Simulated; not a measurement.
# C2H7B2: results and run times by method

C2H7B2 (SMILES B[C+](B)C) has 11 atoms, and is taken here with a charge of +1 and with spin multiplicity 1. A run at the r²SCAN-D4/def2-SVP level (91 basis functions) needed 1.5 s, on 2 threads of an Arm Neoverse V1. Every run below took under ten seconds.

Neighbour distances: C–C 1.47 Å, B–C 1.51 Å, C–H 1.09 to 1.10 Å, B–H 1.17 Å. Single points, run with an electronic-structure code. Each one ran with 2 threads of an Arm Neoverse V1.

| Method | Basis | Energy (hartree) | Wall time | Notes |
| --- | --- | --- | --- | --- |
| r²SCAN-D4 | def2-SVP (91 functions) | −129.55753 | 1.5 s | no search from other starts |
| HF | STO-3G (27 functions) | −127.35297 | 0.12 s |  |

No cost ratio is given, since the runs differ in settings.

The r²SCAN-D4/def2-SVP run was launched with `dft run input.yaml --threads 2 --pin off --max-ram 4350MiB --events-out events.jsonl --progress --plain --runs-dir runs`.

Each time is the wall time of a single run on a shared host, where other jobs can slow it. The times of the program are those of a development build of December 2026. Unless noted, its times include a search for a lower state from other starts. The results hold for the settings shown, and need not be converged.
